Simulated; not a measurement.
How long does CCSD(T) take for CLiNSe?

CLiNSe has 4 atoms, and is taken here as neutral and with spin multiplicity 1. A run at the CCSD(T)/def2-TZVPP level (129 basis functions) needed 33 s, on 1 thread of an Intel Xeon at 2.5 GHz (Skylake/Cascade Lake). Every run below took under a minute.

Neighbour distances include: C–Se 1.80 Å, Li–Se 2.57 Å, C–N 1.18 Å, Li–N 2.07 Å. Single points, run with an electronic-structure code. Hardware for each run: 1 thread of an Intel Xeon at 2.5 GHz (Skylake/Cascade Lake).

Method   Basis                       Energy (hartree)  Correlation energy (hartree)  HOMO–LUMO gap (eV)  Dipole (D)  Wall time  Notes
PBE0     def2-TZVPD (148 functions)  −2501.59991       –                             5.04                5.32        14 s       also forces
CCSD(T)  def2-TZVPP (129 functions)  −2500.37661       −0.68208                      –                   –           33 s       11 frozen orbitals

No ratio is drawn from the two times, since the runs differ in settings.

The CCSD(T)/def2-TZVPP run was launched with:
    dft run input.yaml --threads 1 --pin off --max-ram 2610MiB --events-out events.jsonl --progress --plain --runs-dir runs

Times are wall-clock times, each measured once on a shared host, where other jobs can slow it. The program was a development build of December 2026, and later builds may differ in speed. Unless noted, its times include a search for a lower state from other starts. The results hold for the settings shown, and need not be converged.
